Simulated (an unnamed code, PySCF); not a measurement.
C5H6NPS: results and run times by method

C5H6NPS (SMILES CSc1ncccp1) has 14 atoms, and is taken here as neutral and with spin multiplicity 1. A run at the CCSD(T)/def2-SVP level (150 basis functions) needed 39 s in the unnamed code, on 4 threads of an Arm Neoverse V1.

Neighbour distances include: C–S 1.76 to 1.80 Å, C–P 1.73 to 1.78 Å, C–N 1.32 to 1.33 Å, C–C 1.39 Å. NMR calculations, run with PySCF 2.14.0 (with in-house routines). Settings: pcSseg-1 (180 functions); density fitting. Each one ran with 1 thread of an Arm Neoverse V2.

Method  Mean C shielding (ppm)  Mean H shielding (ppm)  HOMO–LUMO gap (eV)  Notes
KT2     58.8                    26.10                   2.79
PBE0    48.6                    25.76                   4.47                continuum solvent, chloroform

Another geometry was used too. Neighbour distances include: C–S 1.77 to 1.82 Å, C–P 1.74 to 1.80 Å, C–N 1.33 to 1.34 Å, C–C 1.40 Å. Single points, run with the unnamed code. Each one ran with 4 threads of an Arm Neoverse V1.

Method   Basis                       Energy (hartree)  Correlation energy (hartree)  Wall time  Notes
MP2      def2-TZVPP (354 functions)  −986.95276        −1.32512                      18 s       16 frozen orbitals
CCSD(T)  def2-SVP (150 functions)    −986.27243        −1.17699                      39 s       16 frozen orbitals

No ratio is drawn from the two times, since the runs differ in settings.

Another geometry was used too. Neighbour distances include: C–S 1.76 to 1.81 Å, C–P 1.73 to 1.77 Å, C–N 1.31 to 1.32 Å, C–C 1.38 Å. Single point, computed with the unnamed code. Settings: def2-SVP (150 functions); no search from other starts. r²SCAN-D4 took 2.4 s on 4 threads of an Arm Neoverse V1. Result: energy −987.81600 hartree.

The CCSD(T)/def2-SVP run was launched with:
    dft run input.yaml --threads 4 --pin off --max-ram 7830MiB --events-out events.jsonl --progress --plain --runs-dir runs

Times are wall-clock times, each measured once on a shared host, where other jobs can slow it. The times of the unnamed code are those of a development build of December 2026. Unless noted, its times include a search for a lower state from other starts. The results hold for the settings shown, and need not be converged.
